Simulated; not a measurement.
# How long does B3LYP take for GeH2F2?

GeH2F2 has 5 atoms, and is taken here as neutral and with spin multiplicity 1. A geometry optimisation at the B3LYP/def2-SVPD level (100 basis functions) finished in 23 s, on 2 threads of an Intel Xeon Platinum 8259CL (Cascade Lake). Every run below took under a minute.

Neighbour distances at the start: Ge–F 1.78 Å, H–H 0.72 Å. No bond of normal length joins GeF2 and H2, which come within 2.75 Å. Geometry optimisation, computed with an electronic-structure code. Settings: def2-SVPD (100 functions). B3LYP took 23 s on 2 threads of an Intel Xeon Platinum 8259CL (Cascade Lake). Result: energy −2277.58951 hartree, dipole 2.83 D.

Neighbour distances at the start: Ge–F 1.73 Å, H–H 0.71 Å. No bond of normal length joins GeF2 and H2, which come within 2.71 Å. Geometry optimisation, computed with an electronic-structure code. Settings: def2-SVP (70 functions). HF took 27 s on 1 thread of an Arm Neoverse V2. Result: energy −2275.01780 hartree, dipole 2.86 D.

The B3LYP/def2-SVPD run was launched with `dft run input.yaml --threads 2 --pin off --max-ram 3072MiB --backend cpu --events-out ev --progress --plain --runs-dir out`.

Each time is the wall time of a single run on a shared host, where other jobs can slow it. The program was a development build of December 2026, and later builds may differ in speed. Unless noted, its times include a search for a lower state from other starts. Results belong to these settings; their convergence is not shown here.
